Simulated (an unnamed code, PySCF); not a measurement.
# Timings for C4H4F2O2: B97-D, PBE0 and more

C4H4F2O2 (SMILES CC1(F)OC(F)C1=O) has 12 atoms, and is taken here as neutral and with spin multiplicity 1. An NMR calculation at the PBE0/pcSseg-1 level (156 basis functions) needed 22 s in PySCF, on 1 thread of an AMD EPYC 7B13 (Zen 3).

Neighbour distances: C–F 1.36 to 1.37 Å, C–O 1.18 to 1.42 Å, C–C 1.51 to 1.54 Å, C–H 1.09 to 1.10 Å. NMR calculations with field gradients, run with PySCF 2.14.0 (with in-house routines). Settings: density fitting. Each one ran with 1 thread of an AMD EPYC 7B13 (Zen 3).
- B97-D (pcSseg-1, 156 functions; also a triplet excitation): 21 s; mean C shielding 62.5 ppm, mean H shielding 28.93 ppm, HOMO–LUMO gap 3.48 eV
- PBE0 (pcSseg-1, 156 functions): 22 s; mean C shielding 67.2 ppm, mean H shielding 28.83 ppm, HOMO–LUMO gap 6.05 eV
- ωB97X-D (6-31G*, 120 functions): 15 s; mean C shielding 83.8 ppm, mean H shielding 29.78 ppm, HOMO–LUMO gap 9.83 eV

No ratio to B97-D/pcSseg-1 is drawn for PBE0/pcSseg-1 or ωB97X-D/6-31G*, since the runs differ in settings.

Neighbour distances: C–F 1.36 to 1.37 Å, C–O 1.18 to 1.42 Å, C–C 1.51 to 1.54 Å, C–H 1.09 to 1.10 Å. Single point, run with the unnamed code. Settings: def2-SVP (132 functions); no search from other starts. r²SCAN-D4 result: energy −504.29553 hartree.

The r²SCAN-D4/def2-SVP run was launched with `dft run input.yaml --threads 4 --pin off --max-ram 7830MiB --events-out events.jsonl --progress --plain --runs-dir runs`.

Times are wall-clock times, each measured once on a host shared with other jobs, which makes it rough. The unnamed code was a development build of December 2026. The results hold for the settings shown, and need not be converged.
